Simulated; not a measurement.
# How long does r²SCAN take for LiZn?

The system is a crystal of composition LiZn. A relaxation of cell and atoms at the r²SCAN level (2 atoms, 6×6×6 k mesh) took 20 s, on 1 thread of an Arm Neoverse V2. Every run below took under a minute.

Starting cell: 2 atoms, space group F-43m, edges of 3.558 Å, angles of 60°, 15.93 Å³ per atom. Relaxations of cell and atoms, computed with an electronic-structure code. Settings: a 6×6×6 k mesh; no spin polarisation.
- PBE (plane waves to 420 eV with PAW): 12 s on 1 thread of an Arm Neoverse V1; relaxed volume 25.34 Å³/atom, no gap
- r²SCAN (plane waves to 500 eV with PAW): 20 s on 1 thread of an Arm Neoverse V2; relaxed volume 24.71 Å³/atom, no gap

No ratio is drawn from the two times, since the runs differ in hardware and settings.

The r²SCAN run was launched with `dft run input.yaml --threads 1 --pin off --max-ram 3072MiB --backend cpu --events-out ev --progress --plain --runs-dir out`.

Each time is the wall time of a single run on a shared host, where other jobs can slow it. The times of the program are those of a development build of December 2026. The results hold for the settings shown, and need not be converged.
